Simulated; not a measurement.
# How long does CCSD(T) take for C2H3BO2?

C2H3BO2 has 8 atoms, and is taken here as neutral and with spin multiplicity 1. A run at the CCSD(T)/def2-TZVPP level (197 basis functions) finished in 92 s, on 2 threads of an Intel Xeon Platinum 8488C (Sapphire Rapids). Every run below took under five minutes.

Neighbour distances include: C–O 1.20 to 1.48 Å, B–O 1.56 Å, C–C 1.45 Å, B–C 1.53 to 1.65 Å. Single points, run with an electronic-structure code. Each one ran with 2 threads of an Intel Xeon Platinum 8488C (Sapphire Rapids).

| Method | Basis | Energy (hartree) | Correlation energy (hartree) | HOMO–LUMO gap (eV) | Dipole (D) | Wall time | Notes |
| --- | --- | --- | --- | --- | --- | --- | --- |
| LDA | def2-TZVPP (197 functions) | −251.26233 | – | 3.08 | – | 1.4 s |  |
| revPBE-D4 | def2-TZVPP (197 functions) | −253.26315 | – | 3.16 | – | 1.9 s |  |
| B97M-V | def2-TZVPP (197 functions) | −253.28204 | – | 3.78 | – | 9.5 s |  |
| r²SCAN-D4 | def2-TZVPP (197 functions) | −253.17997 | – | 3.72 | 4.41 | 5.0 s | also forces |
| HSE06-D4 | def2-TZVPP (197 functions) | −253.01714 | – | 4.79 | – | 3.6 s |  |
| PBE0-D4 | def2-TZVPP (197 functions) | −253.02989 | – | 5.57 | – | 3.2 s |  |
| r²SCAN0-D4 | def2-TZVPP (197 functions) | −253.14050 | – | 5.96 | – | 4.9 s |  |
| B2PLYP | def2-TZVPP (197 functions) | −253.12040 | – | – | – | 6.5 s | 5 frozen orbitals |
| MP2 | def2-QZVPP (375 functions) | −252.83310 | −0.95117 | – | – | 27 s | 5 frozen orbitals |
| RPA@PBE | def2-TZVPP (197 functions) | −253.19628 | −1.38155 | – | – | 6.5 s | 5 frozen orbitals |
| CCSD(T) | def2-TZVPP (197 functions) | −252.81218 | −0.94139 | – | – | 92 s | 5 frozen orbitals |

At the same numerical settings on the same kind of machine, B2PLYP/def2-TZVPP took about 4.5 times as long as LDA/def2-TZVPP, RPA@PBE/def2-TZVPP about 4.5 times and CCSD(T)/def2-TZVPP about 63 times. No ratio to LDA/def2-TZVPP is drawn for r²SCAN-D4/def2-TZVPP or MP2/def2-QZVPP, since the runs differ in settings.

The CCSD(T)/def2-TZVPP run was launched with `dft run in.yaml --threads 2 --pin off --events-out ev --progress --plain --max-ram 4352MiB`.

Times are wall-clock times, each measured once on a shared host, where other jobs can slow it. The program was a development build of December 2026, and later builds may differ in speed. Unless noted, its times include a search for a lower state from other starts. The results hold for the settings shown, and need not be converged.
